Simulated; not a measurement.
# What PBE and CCSDT(Q) cost for GeAsH3

GeAsH3 has 5 atoms, and is taken here as neutral and with spin multiplicity 5, which need not be its ground state. A run at the CCSDT(Q)/cc-pVTZ level (128 basis functions) finished in 36 s, on one NVIDIA H100 GPU and 2 threads of an AMD EPYC 7R13 (Zen 3). Every run below took under a minute.

Neighbour distances: Ge–As 2.41 Å, As–H 1.52 Å, Ge–H 1.56 Å. Single points, run with an electronic-structure code.

| Method | Basis | Energy (hartree) | Correlation energy (hartree) | Wall time | Hardware | Notes |
| --- | --- | --- | --- | --- | --- | --- |
| LDA | cc-pVTZ (128 functions) | −4307.99945 | – | 4.5 s | 1 × NVIDIA H100 + 2 threads, AMD EPYC 7R13 (Zen 3) | unrestricted |
| PBE | cc-pVTZ (128 functions) | −4313.82663 | – | 4.1 s | 1 × NVIDIA H100 + 2 threads, AMD EPYC 7R13 (Zen 3) | unrestricted |
| r²SCAN | cc-pVTZ (128 functions) | −4314.46429 | – | 6.0 s | 1 × NVIDIA H100 + 2 threads, AMD EPYC 7R13 (Zen 3) | unrestricted |
| HF | cc-pVTZ (128 functions) | −4311.14757 | – | 21 s | 1 thread, AMD EPYC 7R13 (Zen 3) | unrestricted |
| B3LYP | cc-pVTZ (128 functions) | −4314.56781 | – | 3.8 s | 1 × NVIDIA H100 + 2 threads, AMD EPYC 7R13 (Zen 3) | unrestricted |
| PBE0 | cc-pVTZ (128 functions) | −4313.94554 | – | 2.4 s | 1 × NVIDIA H100 + 2 threads, AMD EPYC 7R13 (Zen 3) | unrestricted |
| ωB97M-V | cc-pVTZ (128 functions) | −4314.21974 | – | 4.5 s | 1 × NVIDIA H100 + 2 threads, AMD EPYC 7R13 (Zen 3) | unrestricted |
| B2PLYP | cc-pVTZ (128 functions) | −4313.64126 | – | 4.1 s | 1 × NVIDIA H100 + 2 threads, AMD EPYC 7R13 (Zen 3) | 28 frozen orbitals; unrestricted |
| RPA@PBE | cc-pVTZ (128 functions) | −4311.53762 | −0.44301 | 7.0 s | 1 × NVIDIA H100 + 2 threads, AMD EPYC 7R13 (Zen 3) | 28 frozen orbitals; unrestricted |
| CCSD(T) | cc-pVTZ (128 functions) | −4311.40154 | −0.25397 | 9.0 s | 1 × NVIDIA H100 + 2 threads, AMD EPYC 7R13 (Zen 3) | 28 frozen orbitals; unrestricted |
| CCSDT | 6-31G (64 functions) | −4347.55977 | −0.11701 | 19 s | 1 thread, Arm Neoverse V1 | 28 frozen orbitals; restricted open-shell; scalar-relativistic |
| CCSDT(Q) | cc-pVTZ (128 functions) | −4311.40404 | −0.25647 | 36 s | 1 × NVIDIA H100 + 2 threads, AMD EPYC 7R13 (Zen 3) | 28 frozen orbitals; unrestricted |
| CCSDTQ | STO-3G (39 functions) | −4262.49941 | −0.06682 | 56 s | 1 thread, Arm Neoverse V1 | 28 frozen orbitals; restricted open-shell |

No ratio to PBE/cc-pVTZ is drawn for the higher levels, because of different hardware or settings or searches for a lower state. CCSDT(Q)/cc-pVTZ lies 2.50 millihartree below CCSD(T)/cc-pVTZ. The T1 diagnostic reaches 0.055, so coupled cluster is less dependable here than usual.

The CCSDT(Q)/cc-pVTZ run was launched with `dft run in.yaml --threads 2 --pin off --events-out ev --progress --plain --max-ram 15360MiB --backend cuda --devices 0, --max-vram 18GiB`.

Each time is the wall time of a single run on a host shared with other jobs, which makes it rough. Other jobs may have used the GPU too. The program was a development build of December 2026, and later builds may differ in speed. Unless noted, its times include a search for a lower state from other starts. The results hold for the settings shown, and need not be converged.
